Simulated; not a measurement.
# WH7Br: results and run times by method

WH7Br has 9 atoms, and is taken here as neutral and with spin multiplicity 1. A geometry optimisation at the BHLYP-D4/def2-SVP level (99 basis functions) needed 1.7 min, on 2 threads of an Intel Xeon Platinum 8259CL (Cascade Lake).

Neighbour distances at the start: W–Br 2.55 Å, W–H 1.65 to 1.71 Å, H–H 0.72 Å. No bond of normal length joins WH5Br and H2, which come within 2.33 Å. Geometry optimisation, computed with an electronic-structure code. Settings: def2-SVP (99 functions); core potential. BHLYP-D4 took 1.7 min on 2 threads of an Intel Xeon Platinum 8259CL (Cascade Lake). Result: energy −2644.91256 hartree, dipole 1.71 D.

Neighbour distances at the start: W–Br 2.54 Å, W–H 1.66 to 1.71 Å, H–H 0.72 Å. No bond of normal length joins WH5Br and H2, which come within 2.29 Å. Geometry optimisation, run with an electronic-structure code. Settings: def2-SVP (99 functions); core potential. r²SCAN took 42 s on 2 threads of an Intel Xeon Platinum 8488C (Sapphire Rapids). Result: energy −2645.11460 hartree, dipole 1.38 D.

The BHLYP-D4 run was launched with `dft run input.yaml --threads 2 --pin off --max-ram 3072MiB --backend cpu --events-out ev --progress --plain --runs-dir out`.

Times are wall-clock times, each measured once on a host shared with other jobs, which makes it rough. The times of the program are those of a development build of December 2026. Unless noted, its times include a search for a lower state from other starts. The results hold for the settings shown, and need not be converged.
